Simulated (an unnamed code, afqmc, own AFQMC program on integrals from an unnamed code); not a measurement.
What PBE and CCSDT(Q) cost for Al2B

Al2B has 3 atoms, and is taken here as neutral and with spin multiplicity 2. A run at the CCSDT(Q)/cc-pVDZ level (50 basis functions) finished in 29 s in the unnamed code, on 1 thread of an Intel Xeon 6975P-C (Granite Rapids).

Neighbour distances: Al–B 2.08 to 2.56 Å. The geometry need not be a minimum. Single points, computed with the unnamed code. Settings: cc-pVDZ (50 functions). Each one ran with 1 thread of an Intel Xeon 6975P-C (Granite Rapids).

Method    Energy (hartree)  Correlation energy (hartree)  Wall time  Notes
PBE       −509.22267        –                             12 s       unrestricted
r²SCAN    −509.45586        –                             36 s       unrestricted
B3LYP     −509.57303        –                             15 s       unrestricted
PBE0      −509.26661        –                             16 s       unrestricted
ωB97M-V   −509.48333        –                             39 s       unrestricted
B2PLYP    −509.25818        –                             15 s       11 frozen orbitals; unrestricted
CCSDT(Q)  −508.55523        −0.19675                      29 s       11 frozen orbitals; restricted open-shell

No ratio to PBE is drawn for the higher levels, because of different settings or searches for a lower state. ⟨S²⟩ of the unrestricted determinant reaches 1.80, against 0.75 for a pure spin state.

The geometry is the same as above. Single point, run with afqmc (an in-house AFQMC program). Settings: cc-pVDZ (50 functions); unrestricted; 9 correlated electrons; integrals made beforehand. AFQMC/HF (phaseless, with the HF trial state; statistical error 1.44 millihartree) result: energy −508.54287 hartree.

The CCSDT(Q) run was launched with:
    dft run in.yaml --threads 1 --pin off --events-out ev --progress --plain --max-ram 1382MiB

Times are wall-clock times, each measured once on a host shared with other jobs, which makes it rough. The unnamed code was a development build of December 2026, and later builds may differ in speed. Unless noted, its times include a search for a lower state from other starts. Results belong to these settings; their convergence is not shown here.
